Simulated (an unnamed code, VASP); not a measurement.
The cost of calculations on CaZn3

The system is a crystal of composition CaZn3.

Starting cell: 4 atoms, space group Pm-3m, edges of 4.464 Å, angles of 90°, 22.24 Å³ per atom. Relaxations of cell and atoms, run with the unnamed code. Settings: a 4×4×4 k mesh; no spin polarisation.

Method  Basis        Relaxed volume (Å³/atom)  Gap (eV)  Wall time  Hardware
PBE     PAW, 420 eV  60.19                     none      25 s       1 thread, Intel Xeon 6975P-C (Granite Rapids)
r²SCAN  PAW, 500 eV  56.96                     none      81 s       1 thread, virtual AMD Turin (Zen 5)

No ratio is drawn from the two times, since the runs differ in hardware and settings.

Another cell: 4 atoms, space group Pm-3m, edges of 4.051 Å, angles of 90°, 16.62 Å³ per atom. Single point, computed with VASP 6.6.1. Settings: plane waves to 400 eV with PAW (Ca_sv, Zn); a 3×3×3 k mesh; no spin polarisation. PBE0 result: no gap, pressure 14.1 GPa.

Each step of the PBE0 run was launched with:
    mpirun -np 1 vasp_std > vasp.out

Each time is the wall time of a single run on a host shared with other jobs, which makes it rough. The unnamed code was a development build of December 2026, and later builds may differ in speed. The 3×3×3 mesh is coarse, and a denser one would cost more. The results hold for the settings shown, and need not be converged.
